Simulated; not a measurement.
# How long does PBE0 take for C8H5O5W?

C8H5O5W has 19 atoms, and is taken here with a charge of −1 and with spin multiplicity 3, which need not be its ground state. A run at the PBE0-D4/def2-SVP level (239 basis functions) needed 15 s, on 4 threads of an Arm Neoverse V1, building on an earlier run.

Neighbour distances: W–C 1.96 to 2.05 Å, C–O 1.17 to 1.18 Å, C–C 1.39 Å, C–H 1.10 to 1.11 Å. No bond of normal length joins C5O5W and C3H5, which come within 2.54 Å. Single points, run with an electronic-structure code. Settings: def2-SVP (239 functions); unrestricted; no search from other starts; core potential; started from an earlier run. Each run used 4 threads of an Arm Neoverse V1.

| Method | Energy (hartree) | Wall time |
| --- | --- | --- |
| PBE-D4 | −749.99049 | 9.5 s |
| r²SCAN-D4 | −750.35594 | 21 s |
| PBE0-D4 | −749.89728 | 15 s |

No ratio to PBE-D4 is drawn for r²SCAN-D4 or PBE0-D4, because of a start from an earlier run.

The PBE0-D4 run was launched with `dft run in.yaml --threads 4 --pin off --events-out ev --progress --plain --max-ram 6963MiB`.

Each time is the wall time of a single run on a host shared with other jobs, which makes it rough. The times of the program are those of a development build of December 2026. Results belong to these settings; their convergence is not shown here.
